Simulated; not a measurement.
# Timings for C3H10S2Si: r²SCAN, CCSD(T) and more

C3H10S2Si (SMILES CC(CS)[SiH2]S) has 16 atoms, and is taken here as neutral and with spin multiplicity 1. A run at the CCSD(T)/def2-SVP level (146 basis functions) finished in 26 s, on 4 threads of an Arm Neoverse V1. Every run below took under a minute.

Neighbour distances include: Si–S 2.17 Å, C–S 1.84 Å, Si–C 1.90 Å, C–C 1.53 Å. Single points, run with an electronic-structure code. Hardware for each run: 4 threads of an Arm Neoverse V1.
- MP2 (def2-TZVPP, 359 functions; 18 frozen orbitals): 11 s; energy −1204.54090 hartree, correlation energy −1.01284 hartree
- CCSD(T) (def2-SVP, 146 functions; 18 frozen orbitals): 26 s; energy −1203.93419 hartree, correlation energy −0.91354 hartree

No cost ratio is given, since the runs differ in settings.

Another geometry was used too. Neighbour distances include: Si–S 2.15 Å, C–S 1.82 Å, Si–C 1.91 Å, C–C 1.52 to 1.53 Å. Single point, computed with an electronic-structure code. Settings: def2-SVP (146 functions); no search from other starts. r²SCAN-D4 took 2.5 s on 4 threads of an Arm Neoverse V1. Result: energy −1205.65891 hartree.

The CCSD(T)/def2-SVP run was launched with `dft run input.yaml --threads 4 --pin off --max-ram 7830MiB --events-out events.jsonl --progress --plain --runs-dir runs`.

Each time is the wall time of a single run on a host shared with other jobs, which makes it rough. The times of the program are those of a development build of December 2026. Unless noted, its times include a search for a lower state from other starts. Results belong to these settings; their convergence is not shown here.
